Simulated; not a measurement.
# How long does PBE0 take for C5H9BSi?

C5H9BSi (SMILES BC1=CC=CC1[SiH3]) has 16 atoms, and is taken here as neutral and with spin multiplicity 3, which need not be its ground state. A run at the PBE0/def2-SVPD level (216 basis functions) finished in 47 s, on 2 threads of an AMD EPYC (Zen 3). Every run below took under a minute.

Neighbour distances include: Si–C 1.94 Å, C–C 1.38 to 1.51 Å, B–C 1.52 Å, Si–H 1.50 to 1.51 Å. Single point, run with an electronic-structure code. Settings: def2-SVPD (216 functions); unrestricted. PBE0 took 47 s on 2 threads of an AMD EPYC (Zen 3). Result: energy −509.50937 hartree.

Another geometry was used too. Neighbour distances include: Si–C 1.93 Å, C–C 1.36 to 1.49 Å, B–C 1.52 Å, Si–H 1.46 to 1.47 Å. Single point, run with an electronic-structure code. Settings: def2-SVP (147 functions); unrestricted; no search from other starts. r²SCAN-D4 took 20 s on 2 threads of an AMD EPYC (Zen 3). Result: energy −509.72838 hartree.

The PBE0/def2-SVPD run was launched with `dft run input.yaml --threads 2 --pin off --max-ram 5220MiB --events-out events.jsonl --progress --plain --runs-dir runs`.

Times are wall-clock times, each measured once on a host shared with other jobs, which makes it rough. The times of the program are those of a development build of December 2026. Unless noted, its times include a search for a lower state from other starts. Results belong to these settings; their convergence is not shown here.
